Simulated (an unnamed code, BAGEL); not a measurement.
# GeSiNH6: results and run times by method

GeSiNH6 (SMILES [SiH3][N][GeH3]) has 9 atoms, and is taken here as neutral and with spin multiplicity 4, which need not be its ground state. A run at the B97/STO-3G level (38 basis functions) finished in 8.5 s in the unnamed code, on 4 threads of an Intel Xeon Platinum 8175M (Skylake). Every run below took under ten seconds.

Neighbour distances: Ge–N 1.85 Å, Si–N 1.73 Å, Ge–H 1.54 Å, Si–H 1.49 Å. Single point with forces, run with the unnamed code. Settings: STO-3G (38 functions); unrestricted. B97 took 8.5 s on 4 threads of an Intel Xeon Platinum 8175M (Skylake). Result: energy −2396.36987 hartree, dipole 0.57 D.

Neighbour distances: Ge–N 1.85 Å, Si–N 1.73 Å, Ge–H 1.54 Å, Si–H 1.49 Å. Single point, run with BAGEL 1.2.2. Settings: cc-pVDZ (89 functions); restricted open-shell; density fitting with qzvpp-jkfit. HF took 6.6 s on 1 thread of an Arm Neoverse V1. Result: energy −2421.94924 hartree, dipole 1.66 D.

The B97/STO-3G run was launched with `dft run in.yaml --threads 4 --pin off --events-out ev --progress --plain --max-ram 10444MiB`.

Each time is the wall time of a single run on a host shared with other jobs, which makes it rough. The times of the unnamed code are those of a development build of December 2026. Unless noted, its times include a search for a lower state from other starts. Results belong to these settings; their convergence is not shown here.
